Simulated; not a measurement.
# MoSe2 at 7 levels of theory: results, times and hardware

The system is a crystal of composition MoSe2. A run at the G₀W₀@PBE level (3 atoms, 6×6×6 k mesh) needed 2.6 min, on one NVIDIA H100 GPU and 2 threads of an AMD EPYC 7R13 (Zen 3). Every run below took under five minutes.

Cell: 3 atoms, space group R3m, edges of 7.123 Å, angles of 27°, 21.83 Å³ per atom. Single points, run with an electronic-structure code. Settings: no spin polarisation.

| Method | Basis | k mesh | Gap (eV) | Pressure (GPa) | Largest force (eV/Å) | Wall time | Hardware | Notes |
| --- | --- | --- | --- | --- | --- | --- | --- | --- |
| PBE | PAW, 420 eV | 6×6×6 | 1.14 | 1.4 | 0.224 | 3.7 s | 1 thread, Arm Neoverse V2 | also forces and stress |
| r²SCAN | PAW, 500 eV | 9×9×9 | 1.25 | 0.0 | 0.022 | 38 s | 1 thread, Intel Xeon at 2.3 GHz | also forces, stress, bands on a path and band characters |
| HSE06 | PAW, 420 eV | 6×6×6 | 1.63 | −2.8 | 0.337 | 2.4 min | 1 × NVIDIA H100 + 2 threads, AMD EPYC 7R13 (Zen 3) | also forces, stress, bands on a path and fields on a grid |
| PBE0 | PAW, 420 eV | 6×6×6 | 2.30 | −2.9 | 0.327 | 2.1 min | 1 × NVIDIA H100 + 2 threads, AMD EPYC 7R13 (Zen 3) | also forces, stress, bands on a path and fields on a grid |
| G₀W₀@HSE06 | PAW, 420 eV | 6×6×6 | 1.64 | – | – | 1.7 min | 1 × NVIDIA H100 + 2 threads, AMD EPYC 7R13 (Zen 3) | 195 empty bands; screening to 120 eV; contour deformation |
| G₀W₀@PBE | PAW, 420 eV | 6×6×6 | 1.45 | – | – | 2.6 min | 1 × NVIDIA H100 + 2 threads, AMD EPYC 7R13 (Zen 3) | 485 empty bands; screening to 220 eV; contour deformation |
| G₀W₀@PBEsol | PAW, 420 eV | 6×6×6 | 1.44 | – | – | 2.4 min | 1 × NVIDIA H100 + 2 threads, AMD EPYC 7R13 (Zen 3) | 485 empty bands; screening to 220 eV; contour deformation |

No ratio to PBE is drawn for the higher levels, since the runs differ in hardware and settings. From PBE to HSE06 the gap goes from 1.14 to 1.63 eV. The 1.64 eV of G₀W₀@HSE06 is a quasiparticle gap; its starting point has 1.63 eV.

The starting cell is the same as above. Relaxations of cell and atoms, computed with an electronic-structure code. Settings: a 9×9×9 k mesh; no spin polarisation.

| Method | Basis | Relaxed volume (Å³/atom) | Gap (eV) | Wall time | Hardware |
| --- | --- | --- | --- | --- | --- |
| PBE | PAW (an earlier set), 420 eV | 24.35 | 1.45 | 2.2 min | 2 threads, Intel Xeon Platinum 8259CL (Cascade Lake) |
| r²SCAN | PAW, 500 eV | 21.83 | 1.24 | 1.8 min | 1 thread, Arm Neoverse V2 |

No ratio is drawn from the two times, since the runs differ in hardware and settings.

The r²SCAN (relaxation) run was launched with `dft run input.yaml --threads 1 --pin off --max-ram 2560MiB --backend cpu --events-out ev --progress --plain --runs-dir out`.

Each time is the wall time of a single run on a shared host, where other jobs can slow it. Other jobs may have used the GPU too. The program was a development build of December 2026, and later builds may differ in speed. Gaps are read on the k mesh, which can miss the band edges. Results belong to these settings; their convergence is not shown here.
